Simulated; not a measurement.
# Timings for SiH2Se: PBE, CCSD(T) and more

SiH2Se has 4 atoms, and is taken here as neutral and with spin multiplicity 1. A run at the CCSD(T)/def2-TZVPP level (118 basis functions) finished in 3.9 s, on 2 threads of an Arm Neoverse V2. Every run below took under ten seconds.

Neighbour distances: Si–Se 2.27 Å, Se–H 1.47 Å, Si–H 1.52 Å. Single points, run with an electronic-structure code. Settings: def2-TZVPP (118 functions). Each run used 2 threads of an Arm Neoverse V2.
- PBE-D4: 0.95 s; energy −2691.72433 hartree
- r²SCAN-D4: 2.1 s; energy −2692.18965 hartree
- B3LYP-D4: 1.2 s; energy −2692.29594 hartree
- PBE0-D4: 1.4 s; energy −2691.82555 hartree, HOMO–LUMO gap 4.39 eV
- ωB97M-V: 4.8 s; energy −2692.07242 hartree
- CCSD(T) (14 frozen orbitals): 3.9 s; energy −2690.34797 hartree, correlation energy −0.42140 hartree

With matching settings and hardware, ωB97M-V took about 2.2 times as long as r²SCAN-D4, and CCSD(T) about 1.8 times.

The CCSD(T) run was launched with `dft run in.yaml --threads 2 --pin off --events-out ev --progress --plain --max-ram 4352MiB`.

Each time is the wall time of a single run on a shared host, where other jobs can slow it. The times of the program are those of a development build of December 2026. Unless noted, its times include a search for a lower state from other starts. Results belong to these settings; their convergence is not shown here.
